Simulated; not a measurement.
# Timings for SnSiH3F2: LDA, CCSD(T) and more

SnSiH3F2 (SMILES [F][Sn]([F])[SiH3]) has 7 atoms, and is taken here as neutral and with spin multiplicity 2. A run at the CCSD(T)/def2-TZVPP level (196 basis functions) finished in 7.0 min, on 4 threads of an Arm Neoverse V1.

Neighbour distances: Sn–Si 2.67 Å, Sn–F 1.93 Å, Si–H 1.48 Å. Single points, run with an electronic-structure code. Settings: unrestricted; core potential. Each run used 4 threads of an Arm Neoverse V1.

| Method | Basis | Energy (hartree) | Correlation energy (hartree) | Dipole (D) | Wall time | Notes |
| --- | --- | --- | --- | --- | --- | --- |
| LDA | def2-TZVPP (196 functions) | −702.64155 | – | – | 1.5 s |  |
| BLYP-D4 | def2-TZVPP (196 functions) | −705.37993 | – | – | 3.0 s |  |
| B97M-V | def2-TZVPP (196 functions) | −705.28392 | – | – | 12 s |  |
| r²SCAN-D4 | def2-TZVPP (196 functions) | −705.40826 | – | 4.10 | 7.5 s | also forces |
| HSE06-D4 | def2-TZVPP (196 functions) | −705.10920 | – | – | 4.4 s |  |
| PBE0-D4 | def2-TZVPP (196 functions) | −705.12578 | – | – | 4.0 s |  |
| ωB97X-V | def2-TZVPP (196 functions) | −705.29551 | – | – | 12 s |  |
| PBE-QIDH | def2-TZVPP (196 functions) | −704.81106 | – | – | 6.5 s | 11 frozen orbitals |
| MP2 | def2-QZVPP (356 functions) | −704.28514 | −1.20082 | – | 19 s | 11 frozen orbitals |
| RPA@PBE | def2-TZVPP (196 functions) | −704.41933 | −1.43523 | – | 7.5 s | 11 frozen orbitals |
| CCSD(T) | def2-TZVPP (196 functions) | −704.03556 | −0.97351 | – | 7.0 min | 11 frozen orbitals |

No ratio to LDA/def2-TZVPP is drawn for the higher levels, because of different settings or searches for a lower state.

The CCSD(T)/def2-TZVPP run was launched with `dft run in.yaml --threads 4 --pin off --events-out ev --progress --plain --max-ram 10444MiB`.

Times are wall-clock times, each measured once on a shared host, where other jobs can slow it. The times of the program are those of a development build of December 2026. Unless noted, its times include a search for a lower state from other starts. The results hold for the settings shown, and need not be converged.
